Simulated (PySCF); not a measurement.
# The cost of calculations on CH3BeF2Li

CH3BeF2Li has 8 atoms, and is taken here as neutral and with spin multiplicity 1. An NMR calculation at the PBE0/pcSseg-2 level (192 basis functions) finished in 18 s in PySCF, on 1 thread of an Arm Neoverse V2. Every run below took under a minute.

Neighbour distances include: Be–F 1.44 to 1.55 Å, Li–F 1.72 Å, Be–C 1.79 Å, Li–C 2.08 Å. TDDFT calculation with polarisability, computed with PySCF 2.14.0 (with in-house routines). Settings: def2-SVPD (114 functions); density fitting. CAM-B3LYP (6 singlets and 2 triplets) took 12 s on 1 thread of an Arm Neoverse V2. Result: lowest singlet excitation 5.93 eV, HOMO–LUMO gap 8.72 eV.

The geometry is the same as above. NMR calculation with field gradients, computed with PySCF 2.14.0 (with in-house routines). Settings: pcSseg-2 (192 functions); density fitting. PBE0 took 18 s on 1 thread of an Arm Neoverse V2. Result: mean C shielding 204.9 ppm, mean H shielding 32.35 ppm, HOMO–LUMO gap 6.81 eV.

Each time is the wall time of a single run on a host shared with other jobs, which makes it rough. Results belong to these settings; their convergence is not shown here.
